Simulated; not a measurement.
# How long does RPA@PBE take for Cs8Cl8?

Cs8Cl8 has 16 atoms, and is taken here as neutral and with spin multiplicity 1. A run at the RPA@PBE/def2-SVP level (336 basis functions) finished in 68 s, on 4 threads of an Arm Neoverse V1, building on an earlier run.

Neighbour distances: Cs–Cs 4.76 to 4.98 Å, Cs–Cl 3.29 to 3.43 Å. Single points, run with an electronic-structure code. Settings: def2-SVP (336 functions); no search from other starts; core potential; started from an earlier run. Each run used 4 threads of an Arm Neoverse V1.

| Method | Energy (hartree) | Correlation energy (hartree) | HOMO–LUMO gap (eV) | Wall time | Notes |
| --- | --- | --- | --- | --- | --- |
| PBE-D4 | −3841.31158 | – | 4.22 | 31 s | also forces |
| r²SCAN-D4 | −3842.65395 | – | 5.02 | 74 s | also forces |
| PBE0-D4 | −3841.58525 | – | 5.99 | 43 s |  |
| MP2 | −3836.24663 | −1.44325 | – | 37 s | 40 frozen orbitals |
| RPA@PBE | −3837.02438 | −2.30736 | – | 68 s | 40 frozen orbitals |

No ratio to PBE-D4 is drawn for the higher levels, because of different settings or a start from an earlier run.

The RPA@PBE run was launched with `dft run in.yaml --threads 4 --pin off --events-out ev --progress --plain --max-ram 6963MiB`.

Times are wall-clock times, each measured once on a host shared with other jobs, which makes it rough. The times of the program are those of a development build of December 2026. Results belong to these settings; their convergence is not shown here.
